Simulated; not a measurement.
What PBE and CCSD(T) cost for Si3Te3

Si3Te3 has 6 atoms, and is taken here as neutral and with spin multiplicity 1. A run at the CCSD(T)/def2-SVP level (132 basis functions) needed 25 s, on 4 threads of an Arm Neoverse V2, building on an earlier run. Every run below took under a minute.

Neighbour distances: Si–Te 2.55 to 2.74 Å. Single points, computed with an electronic-structure code. Settings: no search from other starts. Hardware for each run: 4 threads of an Arm Neoverse V2.

Method      Basis                      Energy (hartree)  Correlation energy (hartree)  HOMO–LUMO gap (eV)  Dipole (D)  Wall time  Notes
PBE-D4      def2-TZVP (261 functions)  −1672.27512       –                             1.68                –           3.3 s      core potential; started from an earlier run
r²SCAN-D4   def2-TZVP (261 functions)  −1672.92888       –                             1.81                0.93        9.0 s      core potential; started from an earlier run; also forces
HF          STO-3G (108 functions)     −20498.32532      –                             8.27                –           1.4 s
BHLYP-D4    def2-TZVP (261 functions)  −1672.52381       –                             4.18                –           11 s       core potential; started from an earlier run
PBE0-D4     def2-TZVP (261 functions)  −1672.38433       –                             2.91                –           8.5 s      core potential; started from an earlier run
r²SCANh-D4  def2-TZVP (261 functions)  −1672.88743       –                             2.28                –           11 s       core potential; started from an earlier run
MP2         def2-TZVP (261 functions)  −1669.60888       −1.73107                      –                   –           8.0 s      27 frozen orbitals; core potential; started from an earlier run
RPA@PBE     def2-TZVP (261 functions)  −1670.07441       −2.28055                      –                   –           12 s       27 frozen orbitals; core potential; started from an earlier run
CCSD(T)     def2-SVP (132 functions)   −1668.23803       −0.69577                      –                   –           25 s       27 frozen orbitals; core potential; started from an earlier run

No ratio to PBE-D4/def2-TZVP is drawn for the higher levels, because of different settings or a start from an earlier run.

The CCSD(T)/def2-SVP run was launched with:
    dft run in.yaml --threads 4 --pin off --events-out ev --progress --plain --max-ram 4787MiB

Times are wall-clock times, each measured once on a host shared with other jobs, which makes it rough. The program was a development build of December 2026, and later builds may differ in speed. Results belong to these settings; their convergence is not shown here.
